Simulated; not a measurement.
# The cost of calculations on CH7OSn

CH7OSn has 10 atoms, and is taken here as neutral and with spin multiplicity 2. A geometry optimisation at the B3LYP/def2-SVP level (89 basis functions) finished in 16 s, on 2 threads of an Intel Xeon Platinum 8488C (Sapphire Rapids). Every run below took under a minute.

Neighbour distances at the start: Sn–O 2.02 Å, Sn–H 1.74 to 1.76 Å, O–H 0.97 Å, C–H 1.10 to 1.11 Å. No bond of normal length joins SnH3O and CH4, which come within 2.94 Å. Geometry optimisation, run with an electronic-structure code. Settings: def2-SVP (89 functions); unrestricted; core potential. B3LYP took 16 s on 2 threads of an Intel Xeon Platinum 8488C (Sapphire Rapids). Result: energy −331.78165 hartree, dipole 1.76 D.

Neighbour distances at the start: Sn–O 1.98 Å, Sn–H 1.72 to 1.73 Å, O–H 0.94 Å, C–H 1.09 to 1.10 Å. No bond of normal length joins SnH3O and CH4, which come within 2.95 Å. Geometry optimisation, computed with an electronic-structure code. Settings: def2-SVP (89 functions); unrestricted; core potential. HF took 22 s on 2 threads of an Arm Neoverse N1. Result: energy −330.02682 hartree, dipole 2.12 D.

The B3LYP run was launched with `dft run input.yaml --threads 2 --pin off --max-ram 3072MiB --backend cpu --events-out ev --progress --plain --runs-dir out`.

Each time is the wall time of a single run on a shared host, where other jobs can slow it. The program was a development build of December 2026, and later builds may differ in speed. Unless noted, its times include a search for a lower state from other starts. Results belong to these settings; their convergence is not shown here.
